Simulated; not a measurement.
How long does CCSD(T) take for AlSiNH4?

AlSiNH4 (SMILES N=[SiH][AlH2]) has 7 atoms, and is taken here as neutral and with spin multiplicity 1. A run at the CCSD(T)/def2-TZVPP level (171 basis functions) took 19 s, on 2 threads of an Arm Neoverse V2. Every run below took under a minute.

Neighbour distances include: Al–Si 2.47 Å, Si–N 1.61 Å, Si–H 1.49 Å, Al–H 1.58 to 1.59 Å. Single points, computed with an electronic-structure code. Settings: def2-TZVPP (171 functions). Each one ran with 2 threads of an Arm Neoverse V2.

Method     Energy (hartree)  Correlation energy (hartree)  HOMO–LUMO gap (eV)  Wall time  Notes
PBE-D4     −588.71334        –                             –                   1.6 s
r²SCAN-D4  −588.97690        –                             –                   3.2 s
B3LYP-D4   −589.12114        –                             –                   2.0 s
PBE0-D4    −588.76077        –                             3.95                2.0 s
ωB97M-V    −588.99486        –                             –                   7.5 s
CCSD(T)    −588.07159        −0.46213                      –                   19 s       11 frozen orbitals

On like hardware and at like settings, r²SCAN-D4 took about 2.1 times as long as PBE-D4, ωB97M-V about 4.9 times and CCSD(T) about 12 times.

The CCSD(T) run was launched with:
    dft run in.yaml --threads 2 --pin off --events-out ev --progress --plain --max-ram 4352MiB

Times are wall-clock times, each measured once on a shared host, where other jobs can slow it. The program was a development build of December 2026, and later builds may differ in speed. Unless noted, its times include a search for a lower state from other starts. Results belong to these settings; their convergence is not shown here.
